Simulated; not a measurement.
# The cost of calculations on C3H7BCa

C3H7BCa has 12 atoms, and is taken here as neutral and with spin multiplicity 3, which need not be its ground state. A run at the PBE0/def2-TZVPD level (247 basis functions) finished in 23 s, on 2 threads of an Arm Neoverse V1.

Neighbour distances include: Ca–C 2.67 to 2.69 Å, Ca–B 2.72 Å, C–C 1.37 to 1.45 Å, B–C 1.48 Å. Single point, run with an electronic-structure code. Settings: def2-TZVPD (247 functions); unrestricted. PBE0 took 23 s on 2 threads of an Arm Neoverse V1. Result: energy −820.53940 hartree.

Another geometry was used too. Neighbour distances include: Ca–C 2.33 to 2.91 Å, Ca–B 2.37 Å, C–C 1.35 to 1.45 Å, B–C 1.48 Å. Single point, computed with an electronic-structure code. Settings: def2-SVP (115 functions); unrestricted; no search from other starts. r²SCAN-D4 took 5.7 s on 2 threads of an Arm Neoverse V1. Result: energy −820.51191 hartree.

The PBE0/def2-TZVPD run was launched with `dft run input.yaml --threads 2 --pin off --max-ram 4350MiB --events-out events.jsonl --progress --plain --runs-dir runs`.

Each time is the wall time of a single run on a host shared with other jobs, which makes it rough. The program was a development build of December 2026, and later builds may differ in speed. Unless noted, its times include a search for a lower state from other starts. The results hold for the settings shown, and need not be converged.
